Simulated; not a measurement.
# C8H10: results and run times by method

C8H10 has 18 atoms, and is taken here with a charge of +1 and with spin multiplicity 2. A run at the CCSD(T)/def2-TZVPP level (388 basis functions) took 3.7 min, on one NVIDIA H100 GPU and 2 threads of an AMD EPYC 7R13 (Zen 3).

Neighbour distances: C–C 1.34 to 1.56 Å, C–H 1.08 to 1.09 Å. Single points, run with an electronic-structure code. Settings: unrestricted. Each run used one NVIDIA H100 GPU and 2 threads of an AMD EPYC 7R13 (Zen 3).

| Method | Basis | Energy (hartree) | Correlation energy (hartree) | Wall time | Notes |
| --- | --- | --- | --- | --- | --- |
| PBE-D4 | def2-TZVPP (388 functions) | −310.21284 | – | 13 s |  |
| r²SCAN-D4 | def2-TZVPP (388 functions) | −310.43323 | – | 17 s |  |
| B3LYP-D4 | def2-TZVPP (388 functions) | −310.65220 | – | 13 s |  |
| PBE0-D4 | def2-TZVPP (388 functions) | −310.24742 | – | 13 s |  |
| ωB97M-V | def2-TZVPP (388 functions) | −310.46551 | – | 20 s |  |
| B2PLYP | def2-TZVPP (388 functions) | −310.32458 | – | 12 s | 8 frozen orbitals |
| MP2 | def2-QZVPP (756 functions) | −309.86443 | −1.29212 | 14 s | 8 frozen orbitals |
| CCSD(T) | def2-TZVPP (388 functions) | −309.90908 | −1.35004 | 3.7 min | 8 frozen orbitals |

No ratio to PBE-D4/def2-TZVPP is drawn for the higher levels, because of different settings or searches for a lower state. ⟨S²⟩ of the unrestricted determinant reaches 1.04, against 0.75 for a pure spin state.

The CCSD(T)/def2-TZVPP run was launched with `dft run in.yaml --threads 2 --pin off --events-out ev --progress --plain --max-ram 32768MiB --backend cuda --devices 0, --max-vram 18GiB`.

Each time is the wall time of a single run on a shared host, where other jobs can slow it. Other jobs may have used the GPU too. The program was a development build of December 2026, and later builds may differ in speed. Unless noted, its times include a search for a lower state from other starts. Results belong to these settings; their convergence is not shown here.
